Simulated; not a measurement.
# Timings for BeSi17N24: PBEsol and HSE06

The system is a supercell of composition BeSi17N24 with a charge of −2 per cell. A run at the HSE06 level (42 atoms, 1×1×1 shifted k mesh) took 8.4 s, on one NVIDIA GB300 GPU and 8 threads of an Arm Neoverse V2. Every run below took under ten seconds.

Cell: 42 atoms, edges of 7.625, 7.625 and 8.731 Å, angles of 90°, 90° and 120°, 10.47 Å³ per atom. Single point with forces, populations and analysis of states, computed with an electronic-structure code. Settings: plane waves to 420 eV with PAW; a 1×1×1 shifted k mesh; no spin polarisation; symmetry off. HSE06 took 8.4 s on one NVIDIA GB300 GPU and 8 threads of an Arm Neoverse V2. Result: gap 6.34 eV, largest force 0.324 eV/Å.

Starting cell: 42 atoms, edges of 7.625, 7.625 and 8.731 Å, angles of 90°, 90° and 120°, 10.47 Å³ per atom. Its atoms' positions may differ from those above. Relaxation of the atoms, run with an electronic-structure code. Further output: populations. Settings: plane waves to 420 eV with PAW; a 1×1×1 shifted k mesh; no spin polarisation; symmetry off. PBEsol took 4.1 s on one NVIDIA GB300 GPU and 8 threads of an Arm Neoverse V2. Result: gap 4.77 eV.

The HSE06 run was launched with `dft run in.yaml --threads 8 --pin off --max-ram 76000MiB --runs-dir r --events-out ev --progress --plain --backend cuda --devices 0,`.

Each time is the wall time of a single run on a shared host, where other jobs can slow it. Other jobs may have used the GPU too. The program was a development build of December 2026, and later builds may differ in speed. Gaps lie between the cell's highest filled and lowest empty level on the k mesh. The 1×1×1 mesh is coarse, and a denser one would cost more. The results hold for the settings shown, and need not be converged.
